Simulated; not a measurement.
The cost of calculations on ScO3

ScO3 has 4 atoms, and is taken here with a charge of −1 and with spin multiplicity 3, which need not be its ground state. A run at the PBE0-D4/def2-TZVPD level (168 basis functions) took 4.5 s, on 4 threads of an Arm Neoverse V1. Every run below took under ten seconds.

Neighbour distances: Sc–O 1.68 to 2.09 Å, O–O 1.33 Å. Single points, run with an electronic-structure code. Settings: def2-TZVPD (168 functions); unrestricted; no search from other starts. Each one ran with 4 threads of an Arm Neoverse V1.

Method     Energy (hartree)  Wall time  Notes
PBE-D4     −986.07030        3.2 s      started from an earlier run
r²SCAN-D4  −986.36357        7.0 s      started from an earlier run
PBE0-D4    −986.06768        4.5 s

No ratio to PBE-D4 is drawn for r²SCAN-D4 or PBE0-D4, because of different settings or a start from an earlier run. The highest filled level lies above zero in at least one run, where the extra charge is then held only by the finite basis.

The PBE0-D4 run was launched with:
    dft run in.yaml --threads 4 --pin off --events-out ev --progress --plain --max-ram 3916MiB

Each time is the wall time of a single run on a shared host, where other jobs can slow it. The program was a development build of December 2026, and later builds may differ in speed. The results hold for the settings shown, and need not be converged.
